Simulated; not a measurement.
# SiPNH3 at 4 levels of theory: results, times and hardware

SiPNH3 (SMILES N[SiH]=[P]) has 6 atoms, and is taken here as neutral and with spin multiplicity 2. A run at the CCSD(T)/def2-SVP level (65 basis functions) needed 20 s, on 1 thread of an Intel Xeon at 2.5 GHz (Skylake/Cascade Lake). Every run below took under a minute.

Neighbour distances: Si–P 2.09 Å, Si–N 1.72 Å, Si–H 1.50 Å, N–H 1.02 Å. Single points, run with an electronic-structure code. Settings: unrestricted. Hardware for each run: 1 thread of an Intel Xeon at 2.5 GHz (Skylake/Cascade Lake).
- PBE0 (def2-TZVPD, 150 functions; also forces): 26 s; energy −687.10338 hartree, dipole 3.62 D
- MP2 (def2-TZVPP, 157 functions; 11 frozen orbitals): 39 s; energy −686.34432 hartree, correlation energy −0.44482 hartree
- CCSD(T) (def2-SVP, 65 functions; 11 frozen orbitals): 20 s; energy −686.00949 hartree, correlation energy −0.40304 hartree

No ratio to PBE0/def2-TZVPD is drawn for MP2/def2-TZVPP or CCSD(T)/def2-SVP, since the runs differ in settings.

Another geometry was used too. Neighbour distances: Si–P 2.08 Å, Si–N 1.71 Å, Si–H 1.46 Å, N–H 1.00 to 1.01 Å. Single point, computed with an electronic-structure code. Settings: def2-SVP (65 functions); unrestricted; no search from other starts. r²SCAN-D4 took 10 s on 1 thread of an Intel Xeon at 2.5 GHz (Skylake/Cascade Lake). Result: energy −687.04791 hartree.

A busy host probably lengthened the run of r²SCAN-D4.

The CCSD(T)/def2-SVP run was launched with `dft run input.yaml --threads 1 --pin off --max-ram 2610MiB --events-out events.jsonl --progress --plain --runs-dir runs`.

Each time is the wall time of a single run on a shared host, where other jobs can slow it. The program was a development build of December 2026, and later builds may differ in speed. Unless noted, its times include a search for a lower state from other starts. The results hold for the settings shown, and need not be converged.
